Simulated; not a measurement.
What PBE and RPA@PBE cost for Cu4Cl4

Cu4Cl4 has 8 atoms, and is taken here as neutral and with spin multiplicity 1. A run at the RPA@PBE/def2-TZVP level (328 basis functions) finished in 26 s, on 4 threads of an Arm Neoverse V2, building on an earlier run. Every run below took under a minute.

Neighbour distances: Cu–Cu 2.47 to 2.75 Å, Cu–Cl 2.16 to 2.23 Å. Single points, computed with an electronic-structure code. Settings: def2-TZVP (328 functions); no search from other starts; started from an earlier run. Hardware for each run: 4 threads of an Arm Neoverse V2.

Method     Energy (hartree)  Correlation energy (hartree)  HOMO–LUMO gap (eV)  Wall time  Notes
BLYP-D4    −8403.75593       –                             2.74                9.5 s
PBE-D4     −8401.65870       –                             2.68                8.5 s
r²SCAN-D4  −8403.20905       –                             2.95                25 s
HSE06-D4   −8401.73162       –                             4.30                28 s       also forces
LC-ωPBE    −8402.00492       –                             9.65                15 s
PBE0-D4    −8401.77473       –                             5.07                22 s
MP2        −8396.65070       −2.54317                      –                   25 s       56 frozen orbitals
RPA@PBE    −8397.25033       −3.40326                      –                   26 s       56 frozen orbitals

No ratio to PBE-D4 is drawn for the higher levels, because of different settings or a start from an earlier run.

The RPA@PBE run was launched with:
    dft run in.yaml --threads 4 --pin off --events-out ev --progress --plain --max-ram 4787MiB

Times are wall-clock times, each measured once on a host shared with other jobs, which makes it rough. The times of the program are those of a development build of December 2026. Results belong to these settings; their convergence is not shown here.
